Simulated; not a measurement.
# What PBE and PBE0 cost for GeHOCl3

GeHOCl3 has 6 atoms, and is taken here with a charge of −1 and with spin multiplicity 2. A run at the PBE0-D4/def2-TZVPD level (241 basis functions) needed 31 s, on 4 threads of an Intel Xeon at 2.5 GHz, building on an earlier run. Every run below took under a minute.

Neighbour distances: Ge–Cl 2.12 to 2.13 Å, Ge–O 1.75 Å, O–H 0.97 Å. Single points, computed with an electronic-structure code. Settings: def2-TZVPD (241 functions); unrestricted; no search from other starts; started from an earlier run. Each run used 4 threads of an Intel Xeon at 2.5 GHz.
- PBE-D4: 11 s; energy −3532.74601 hartree
- r²SCAN-D4: 22 s; energy −3533.55436 hartree
- PBE0-D4: 31 s; energy −3532.89912 hartree

No ratio to PBE-D4 is drawn for r²SCAN-D4 or PBE0-D4, because of a start from an earlier run. The highest filled level lies above zero in at least one run, where the extra charge is then held only by the finite basis.

The PBE0-D4 run was launched with `dft run in.yaml --threads 4 --pin off --events-out ev --progress --plain --max-ram 3916MiB`.

Each time is the wall time of a single run on a host shared with other jobs, which makes it rough. The program was a development build of December 2026, and later builds may differ in speed. The results hold for the settings shown, and need not be converged.
